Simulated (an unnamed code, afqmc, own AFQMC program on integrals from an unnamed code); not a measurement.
TaCl at 12 levels of theory: results, times and hardware

TaCl has 2 atoms, and is taken here as neutral and with spin multiplicity 7, which need not be its ground state. A run at the CCSDT(Q)/def2-TZVPP level (98 basis functions) took 47 s in the unnamed code, on one NVIDIA H100 GPU and 2 threads of an AMD EPYC 7R13 (Zen 3).

Neighbour distances: Ta–Cl 2.29 Å. Single points, computed with the unnamed code. Settings: unrestricted; core potential.

Method    Basis                       Energy (hartree)  Correlation energy (hartree)  Wall time  Hardware                                            Notes
PBE       def2-TZVPP (98 functions)   −516.78666        –                             4.5 s      1 × NVIDIA H100 + 2 threads, AMD EPYC 7R13 (Zen 3)
r²SCAN    def2-TZVPP (98 functions)   −516.95271        –                             9.0 s      1 × NVIDIA H100 + 2 threads, AMD EPYC 7R13 (Zen 3)
HF        def2-TZVPP (98 functions)   −515.71392        –                             14 s       1 thread, AMD EPYC 7R13 (Zen 3)
B3LYP     def2-TZVPP (98 functions)   −516.97042        –                             4.6 s      1 × NVIDIA H100 + 2 threads, AMD EPYC 7R13 (Zen 3)
PBE0      def2-TZVPP (98 functions)   −516.78825        –                             4.9 s      1 × NVIDIA H100 + 2 threads, AMD EPYC 7R13 (Zen 3)
ωB97M-V   def2-TZVPP (98 functions)   −516.82468        –                             13 s       1 × NVIDIA H100 + 2 threads, AMD EPYC 7R13 (Zen 3)
B2PLYP    def2-TZVPP (98 functions)   −516.61729        –                             7.5 s      1 × NVIDIA H100 + 2 threads, AMD EPYC 7R13 (Zen 3)  9 frozen orbitals
MP2       def2-SVP (50 functions)     −515.83519        −0.29283                      16 s       1 thread, AMD EPYC                                  no frozen orbitals; also forces
RPA@PBE   def2-TZVPP (98 functions)   −516.14865        −0.46012                      7.5 s      1 × NVIDIA H100 + 2 threads, AMD EPYC 7R13 (Zen 3)  9 frozen orbitals
CCSD(T)   def2-TZVPP (98 functions)   −515.98365        −0.26972                      15 s       1 × NVIDIA H100 + 2 threads, AMD EPYC 7R13 (Zen 3)  9 frozen orbitals
CCSD(T)   def2-QZVPP (151 functions)  −516.02026        −0.29176                      49 s       1 × NVIDIA H100 + 2 threads, AMD EPYC 7R13 (Zen 3)  9 frozen orbitals
CCSDT(Q)  def2-TZVPP (98 functions)   −515.98544        −0.27151                      47 s       1 × NVIDIA H100 + 2 threads, AMD EPYC 7R13 (Zen 3)  9 frozen orbitals

No ratio to PBE/def2-TZVPP is drawn for the higher levels, because of different hardware or settings or searches for a lower state. CCSDT(Q)/def2-TZVPP lies 1.79 millihartree below CCSD(T)/def2-TZVPP.

Another geometry was used too. Neighbour distances: Ta–Cl 2.88 Å. Single points, computed with afqmc (an in-house AFQMC program). Settings: unrestricted; 12 correlated electrons; integrals made beforehand.

Method    Basis                      Energy (hartree)  Hardware                                            Notes
AFQMC/HF  def2-SVP (50 functions)    −515.76487        1 thread, Arm Neoverse V1                           phaseless, with the HF trial state; statistical error 1.59 millihartree
AFQMC/HF  def2-TZVPP (98 functions)  −516.00288        1 × NVIDIA H100 + 2 threads, AMD EPYC 7R13 (Zen 3)  phaseless, with the HF trial state; statistical error 1.03 millihartree

The CCSDT(Q)/def2-TZVPP run was launched with:
    dft run in.yaml --threads 2 --pin off --events-out ev --progress --plain --max-ram 23808MiB --backend cuda --devices 0, --max-vram 18GiB

Times are wall-clock times, each measured once on a shared host, where other jobs can slow it. Other jobs may have used the GPU too. The times of the unnamed code are those of a development build of December 2026. Unless noted, its times include a search for a lower state from other starts. The results hold for the settings shown, and need not be converged.
